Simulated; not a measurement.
Timings for CH6BGa: r²SCAN, CCSD(T) and more

CH6BGa has 9 atoms, and is taken here as neutral and with spin multiplicity 1. A run at the CCSD(T)/def2-TZVP level (146 basis functions) needed 25 s, on 2 threads of an Arm Neoverse V1.

Neighbour distances: Ga–B 2.21 Å, B–C 1.60 Å, C–H 1.10 Å, B–H 1.27 Å. Single points, run with an electronic-structure code. Hardware for each run: 2 threads of an Arm Neoverse V1.

Method   Basis                       Energy (hartree)  Correlation energy (hartree)  HOMO–LUMO gap (eV)  Dipole (D)  Wall time  Notes
PBE0     def2-TZVPD (182 functions)  −1991.10077       –                             6.27                1.40        5.1 s      also forces
CCSD(T)  def2-TZVP (146 functions)   −1989.87229       −0.56938                      –                   –           25 s       11 frozen orbitals

No cost ratio is given, since the runs differ in settings.

Another geometry was used too. Neighbour distances: Ga–B 2.54 Å, B–C 1.61 Å, C–H 1.09 Å, B–H 1.25 Å. Single point, run with an electronic-structure code. Settings: def2-SVP (90 functions); no search from other starts. r²SCAN-D4 took 1.4 s on 2 threads of an Arm Neoverse V1. Result: energy −1991.04962 hartree.

The CCSD(T)/def2-TZVP run was launched with:
    dft run input.yaml --threads 2 --pin off --max-ram 4350MiB --events-out events.jsonl --progress --plain --runs-dir runs

Times are wall-clock times, each measured once on a shared host, where other jobs can slow it. The program was a development build of December 2026, and later builds may differ in speed. Unless noted, its times include a search for a lower state from other starts. The results hold for the settings shown, and need not be converged.
